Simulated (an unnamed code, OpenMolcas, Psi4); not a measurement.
# The cost of calculations on CAlClFNO

CAlClFNO (SMILES O=C=[N][Al]([F])[Cl]) has 6 atoms, and is taken here as neutral and with spin multiplicity 3, which need not be its ground state. A run at the CCSD(T)/cc-pVDZ level (92 basis functions) needed 4.1 min in the unnamed code, on 1 thread of an Arm Neoverse V2.

Neighbour distances include: Al–Cl 2.06 Å, Al–F 1.63 Å, Al–N 1.74 Å, C–O 1.16 Å. Single points, run with the unnamed code. Settings: cc-pVDZ (92 functions); unrestricted. Each run used 1 thread of an Arm Neoverse V2.

| Method | Energy (hartree) | Correlation energy (hartree) | Wall time | Notes |
| --- | --- | --- | --- | --- |
| BLYP | −970.51201 | – | 75 s |  |
| PBE | −969.94877 | – | 59 s |  |
| HF | −968.03856 | – | 53 s |  |
| B3LYP | −970.56974 | – | 2.1 min |  |
| BHLYP | −970.41456 | – | 53 s |  |
| PBE0 | −969.99477 | – | 1.8 min |  |
| B2PLYP | −970.04959 | – | 77 s | 14 frozen orbitals |
| MP2 | −968.82631 | −0.78776 | 53 s | 14 frozen orbitals |
| RPA@PBE | −969.20958 | −1.27868 | 82 s | 14 frozen orbitals |
| CCSD(T) | −968.88465 | −0.84609 | 4.1 min | 14 frozen orbitals |

No ratio to PBE is drawn for the higher levels, because of different settings or searches for a lower state. MP2 gives 93 % of the correlation energy of CCSD(T).

The geometry is the same as above. Single points, run with Psi4 1.11. Settings: cc-pVDZ (92 functions); unrestricted.

| Method | Energy (hartree) | Correlation energy (hartree) | Dipole (D) | Notes |
| --- | --- | --- | --- | --- |
| PBE | −969.94849 | – | 2.07 | also forces |
| r²SCAN | −970.36780 | – | 2.79 | also forces |
| HF | −968.03701 | – | 2.68 |  |
| B3LYP | −970.56732 | – | 2.75 | also forces |
| B2PLYP | −970.04509 | – | – | 14 frozen orbitals; density fitting for correlation |
| MP2 | −968.81842 | −0.78141 | – | 14 frozen orbitals |
| MP3 | −968.83921 | −0.80220 | – | 14 frozen orbitals |
| CCSD | −968.85869 | −0.82167 | – | 14 frozen orbitals |

MP2 gives 95 % of the correlation energy of CCSD.

The geometry is the same as above. Single points, computed with OpenMolcas 26.06. Settings: cc-pVDZ (92 functions); unrestricted. Each run used 1 thread of an Arm Neoverse V1.

| Method | Energy (hartree) | Dipole (D) |
| --- | --- | --- |
| PBE | −969.94877 | 2.12 |
| r²SCAN | −970.36801 | 2.50 |
| HF | −968.03701 | 2.68 |
| PBE0 | −969.99161 | 3.10 |

The CCSD(T) run was launched with `dft run input.yaml --threads 1 --pin off --max-ram 3480MiB --events-out events.jsonl --progress --plain --runs-dir runs`.

Times are wall-clock times, each measured once on a shared host, where other jobs can slow it. The unnamed code was a development build of December 2026, and later builds may differ in speed. Unless noted, its times include a search for a lower state from other starts. The results hold for the settings shown, and need not be converged.
